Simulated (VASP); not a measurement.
Timings for Sr2V2O6: PBE and r²SCAN

The system is a slab of composition Sr2V2O6. A run at the r²SCAN level (10 atoms, 10×10×1 k mesh) finished in 26 min in VASP, with 1 MPI rank on an Intel Xeon (Emerald Rapids).

Starting cell: 10 atoms, edges of 3.820, 3.820 and 19.730 Å, angles of 90°. Relaxation of the atoms, computed with VASP 6.6.1. Settings: plane waves to 520 eV with PAW (O, Sr_sv, V_sv); a 10×10×1 k mesh; no spin polarisation. PBE took 56 min with 1 MPI rank on an Intel Xeon (Emerald Rapids). Result: no gap.

Another structure of this composition: 10 atoms, edges of 3.829, 3.829 and 19.744 Å, angles of 90°. Single point with forces and stress, run with VASP 6.6.1. Settings: plane waves to 580 eV with PAW (O, Sr_sv, V_sv); a 10×10×1 k mesh; no spin polarisation. r²SCAN took 26 min with 1 MPI rank on an Intel Xeon (Emerald Rapids). Result: no gap, largest force 0.158 eV/Å.

The time of r²SCAN includes a first step with PBE, which took 9.0 min.

Each step of the r²SCAN run was launched with:
    mpirun -np 1 vasp_std > vasp.out

Times are wall-clock times, each measured once on a shared host, where other jobs can slow it. Results belong to these settings; their convergence is not shown here.
